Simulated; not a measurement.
# How long does CCSD(T) take for Si2H5OCl3?

Si2H5OCl3 has 11 atoms, and is taken here as neutral and with spin multiplicity 1. A run at the CCSD(T)/def2-TZVPP level (311 basis functions) finished in 6.5 s, on one NVIDIA H100 GPU and 4 threads of an AMD EPYC 7R13 (Zen 3).

Neighbour distances: Si–Cl 2.05 to 2.06 Å, Si–Si 2.34 Å, Si–H 1.48 to 1.49 Å, O–H 0.96 Å. No bond of normal length joins Si2H3Cl3 and H2O, which come within 2.84 Å. The geometry need not be a minimum. Single points, run with an electronic-structure code.

| Method | Basis | Energy (hartree) | Correlation energy (hartree) | HOMO–LUMO gap (eV) | Wall time | Hardware | Notes |
| --- | --- | --- | --- | --- | --- | --- | --- |
| LDA | def2-TZVPP (311 functions) | −2030.72997 | – | – | 2.8 s | 1 × NVIDIA H100 + 4 threads, AMD EPYC 7R13 (Zen 3) |  |
| PBE-D4 | def2-TZVPP (311 functions) | −2037.14093 | – | – | 2.8 s | 1 × NVIDIA H100 + 4 threads, AMD EPYC 7R13 (Zen 3) |  |
| B97M-V | def2-TZVPP (311 functions) | −2037.55100 | – | – | 2.9 s | 1 × NVIDIA H100 + 4 threads, AMD EPYC 7R13 (Zen 3) |  |
| r²SCAN-D4 | def2-TZVPP (311 functions) | −2037.90154 | – | – | 2.8 s | 1 × NVIDIA H100 + 4 threads, AMD EPYC 7R13 (Zen 3) |  |
| HF | STO-3G (55 functions) | −2011.84262 | – | – | 0.30 s | 4 threads, AMD EPYC 7R13 (Zen 3) |  |
| B3LYP-D4 | def2-TZVPP (311 functions) | −2038.18407 | – | – | 3.5 s | 1 × NVIDIA H100 + 4 threads, AMD EPYC 7R13 (Zen 3) |  |
| PBE0-D4 | def2-TZVPP (311 functions) | −2037.31015 | – | 7.81 | 2.9 s | 1 × NVIDIA H100 + 4 threads, AMD EPYC 7R13 (Zen 3) |  |
| ωB97M-V | def2-TZVPP (311 functions) | −2037.94062 | – | – | 3.1 s | 1 × NVIDIA H100 + 4 threads, AMD EPYC 7R13 (Zen 3) |  |
| B2PLYP | def2-TZVPP (311 functions) | −2037.39332 | – | – | 4.3 s | 1 × NVIDIA H100 + 4 threads, AMD EPYC 7R13 (Zen 3) | 26 frozen orbitals |
| MP2 | def2-QZVPP (557 functions) | −2035.62912 | −1.17462 | – | 7.0 s | 1 × NVIDIA H100 + 4 threads, AMD EPYC 7R13 (Zen 3) | 26 frozen orbitals |
| RPA@PBE | def2-TZVPP (311 functions) | −2036.10185 | −1.78882 | – | 5.0 s | 1 × NVIDIA H100 + 4 threads, AMD EPYC 7R13 (Zen 3) | 26 frozen orbitals |
| CCSD(T) | def2-TZVPP (311 functions) | −2035.59100 | −1.19587 | – | 6.5 s | 1 × NVIDIA H100 + 4 threads, AMD EPYC 7R13 (Zen 3) | 26 frozen orbitals |

No ratio to PBE-D4/def2-TZVPP is drawn for the higher levels, because of different settings or a GPU on a shared host.

The CCSD(T)/def2-TZVPP run was launched with `dft run in.yaml --threads 4 --pin off --events-out ev --progress --plain --max-ram 66560MiB --backend cuda --devices 0, --max-vram 37GiB`.

Times are wall-clock times, each measured once on a host shared with other jobs, which makes it rough. Other jobs may have used the GPU too. The times of the program are those of a development build of December 2026. Unless noted, its times include a search for a lower state from other starts. The results hold for the settings shown, and need not be converged.
